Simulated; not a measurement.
# Ga16As16F: results and run times by method

The system is a supercell of composition Ga16As16F. A run at the HSE06 level (33 atoms, 1×1×1 shifted k mesh) took 4.5 min, on 16 threads of an Intel Xeon Platinum 8259CL (Cascade Lake). Every run below took under five minutes.

Cell: 33 atoms, edges of 9.812 Å, angles of 109.5°, 22.04 Å³ per atom. Single points with forces, run with an electronic-structure code. Settings: spin-polarised; total moment held. Hardware for each run: 16 threads of an Intel Xeon Platinum 8259CL (Cascade Lake).
- LDA (plane waves to 420 eV with PAW (an earlier set); 1×1×1 shifted mesh): 13 s; gap 0.11 eV, largest force 0.315 eV/Å, net moment 1.00 μB
- PBE (plane waves to 420 eV with PAW (an earlier set); 2×2×2 shifted mesh): 44 s; no gap, largest force 0.207 eV/Å, net moment 1.00 μB
- r²SCAN (plane waves to 500 eV with PAW (an earlier set); 1×1×1 shifted mesh): 23 s; gap 0.26 eV, largest force 0.376 eV/Å, net moment 1.00 μB
- HSE06 (plane waves to 420 eV with PAW (an earlier set); 1×1×1 shifted mesh): 4.5 min; gap 0.59 eV, largest force 0.439 eV/Å, net moment 1.00 μB

No ratio to PBE is drawn for r²SCAN or HSE06, since the runs differ in settings. From LDA to HSE06 the gap goes from 0.11 to 0.59 eV. At one k point in this cell, the results of HSE06 may be off.

The HSE06 run was launched with `dft run input.yaml --threads 16 --pin off --max-ram 37683MiB --backend cpu --events-out ev --progress --plain --runs-dir out`.

Each time is the wall time of a single run on a shared host, where other jobs can slow it. The times of the program are those of a development build of December 2026. With spin, its times can include a search for a lower state. Gaps lie between the cell's highest filled and lowest empty level on the k mesh. The 1×1×1 mesh is coarse, and a denser one would cost more. Results belong to these settings; their convergence is not shown here.
